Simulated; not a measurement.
# What LDA and CCSD(T) cost for SiNH5S2O

SiNH5S2O (SMILES N[Si](O)(S)S) has 10 atoms, and is taken here as neutral and with spin multiplicity 1. A run at the CCSD(T)/def2-TZVPP level (258 basis functions) took 2.6 min, on 4 threads of an Arm Neoverse V1.

Neighbour distances include: Si–S 2.13 to 2.14 Å, Si–O 1.64 Å, Si–N 1.71 Å, S–H 1.34 Å. Single points, run with an electronic-structure code. Each run used 4 threads of an Arm Neoverse V1.

| Method | Basis | Energy (hartree) | Correlation energy (hartree) | HOMO–LUMO gap (eV) | Dipole (D) | Wall time | Notes |
| --- | --- | --- | --- | --- | --- | --- | --- |
| LDA | def2-TZVPP (258 functions) | −1214.21916 | – | 5.39 | – | 1.4 s |  |
| revPBE-D4 | def2-TZVPP (258 functions) | −1218.89145 | – | 5.47 | – | 2.3 s |  |
| B97M-V | def2-TZVPP (258 functions) | −1218.81085 | – | 6.00 | – | 9.5 s |  |
| r²SCAN-D4 | def2-TZVPP (258 functions) | −1218.97628 | – | 6.09 | 1.97 | 5.0 s | also forces |
| BHLYP-D4 | def2-TZVPP (258 functions) | −1219.05790 | – | 9.47 | – | 3.7 s |  |
| HSE06-D4 | def2-TZVPP (258 functions) | −1218.55600 | – | 6.85 | – | 3.8 s |  |
| PBE0-D4 | def2-TZVPP (258 functions) | −1218.58400 | – | 7.62 | – | 3.7 s |  |
| B2PLYP | def2-TZVPP (258 functions) | −1218.65249 | – | – | – | 6.0 s | 17 frozen orbitals |
| MP2 | def2-QZVPP (474 functions) | −1217.52283 | −1.00645 | – | – | 21 s | 17 frozen orbitals |
| RPA@PBE | def2-TZVPP (258 functions) | −1217.92287 | −1.50872 | – | – | 5.0 s | 17 frozen orbitals |
| CCSD(T) | def2-TZVPP (258 functions) | −1217.49527 | −1.01712 | – | – | 2.6 min | 17 frozen orbitals |

With matching settings and hardware, B2PLYP/def2-TZVPP took about 4.3 times as long as LDA/def2-TZVPP, RPA@PBE/def2-TZVPP about 3.5 times and CCSD(T)/def2-TZVPP about 110 times. No ratio to LDA/def2-TZVPP is drawn for r²SCAN-D4/def2-TZVPP or MP2/def2-QZVPP, since the runs differ in settings.

The CCSD(T)/def2-TZVPP run was launched with `dft run in.yaml --threads 4 --pin off --events-out ev --progress --plain --max-ram 10444MiB`.

Times are wall-clock times, each measured once on a host shared with other jobs, which makes it rough. The times of the program are those of a development build of December 2026. Unless noted, its times include a search for a lower state from other starts. Results belong to these settings; their convergence is not shown here.
